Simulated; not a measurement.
# Sr6O5: results and run times by method

Sr6O5 has 11 atoms, and is taken here as neutral and with spin multiplicity 5, which need not be its ground state. A run at the PBE0-D4/def2-TZVP level (353 basis functions) finished in 40 s, on 4 threads of an Intel Xeon 6975P-C (Granite Rapids), building on an earlier run.

Neighbour distances: Sr–Sr 3.42 to 4.07 Å, Sr–O 2.25 to 2.39 Å. Single points, run with an electronic-structure code. Settings: def2-TZVP (353 functions); unrestricted; no search from other starts; core potential; started from an earlier run. Each run used 4 threads of an Intel Xeon 6975P-C (Granite Rapids).

| Method | Energy (hartree) | Wall time |
| --- | --- | --- |
| LDA | −557.81058 | 7.0 s |
| PBE-D4 | −560.67519 | 12 s |
| r²SCAN-D4 | −560.95818 | 28 s |
| HF | −557.02480 | 1.7 min |
| PBE0-D4 | −560.58235 | 40 s |

No ratio to PBE-D4 is drawn for r²SCAN-D4 or PBE0-D4, because of a start from an earlier run.

The PBE0-D4 run was launched with `dft run in.yaml --threads 4 --pin off --events-out ev --progress --plain --max-ram 6963MiB`.

Each time is the wall time of a single run on a shared host, where other jobs can slow it. The times of the program are those of a development build of December 2026. The results hold for the settings shown, and need not be converged.
